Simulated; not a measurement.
# Timings for Ti3Mo2Te3: PBE and r²SCAN

The system is a crystal of composition Ti3Mo2Te3. A run at the r²SCAN level (8 atoms, 10×10×4 k mesh) needed 2.5 min, on 1 thread of an Intel Xeon Platinum 8259CL (Cascade Lake). Every run below took under five minutes.

Cell: 8 atoms, space group P4mm, edges of 3.465, 3.465 and 12.539 Å, angles of 90°, 18.82 Å³ per atom. Single points with forces and stress, computed with an electronic-structure code. Settings: no spin polarisation. Hardware for each run: 1 thread of an Intel Xeon Platinum 8259CL (Cascade Lake).
- PBE (plane waves to 420 eV with PAW; 6×6×2 mesh): 17 s; no gap, pressure 0.0 GPa, largest force 0.108 eV/Å
- r²SCAN (plane waves to 500 eV with PAW; 10×10×4 mesh): 2.5 min; no gap, pressure −1.0 GPa, largest force 0.116 eV/Å

No cost ratio is given, since the runs differ in settings.

The r²SCAN run was launched with `dft run input.yaml --threads 1 --pin off --max-ram 2560MiB --backend cpu --events-out ev --progress --plain --runs-dir out`.

Each time is the wall time of a single run on a shared host, where other jobs can slow it. The times of the program are those of a development build of December 2026. Results belong to these settings; their convergence is not shown here.
